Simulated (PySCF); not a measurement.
Timings for C7H9B: revPBE and PBE0

C7H9B has 17 atoms, and is taken here as neutral and with spin multiplicity 1. An NMR calculation at the PBE0/6-31++G** level (198 basis functions) finished in 27 s in PySCF, on 1 thread of an Arm Neoverse V1. Every run below took under a minute.

Neighbour distances: C–C 1.35 to 1.56 Å, B–C 1.53 Å, C–H 1.09 Å, B–H 1.20 to 1.21 Å. NMR calculations, computed with PySCF 2.14.0 (with in-house routines). Settings: density fitting. Each one ran with 1 thread of an Arm Neoverse V1.

Method  Basis                      Mean C shielding (ppm)  Mean H shielding (ppm)  HOMO–LUMO gap (eV)  Wall time
revPBE  pcSseg-1 (181 functions)   90.1                    26.11                   3.18                37 s
PBE0    6-31++G** (198 functions)  111.7                   26.12                   4.97                27 s

No cost ratio is given, since the runs differ in settings.

Each time is the wall time of a single run on a shared host, where other jobs can slow it. Results belong to these settings; their convergence is not shown here.
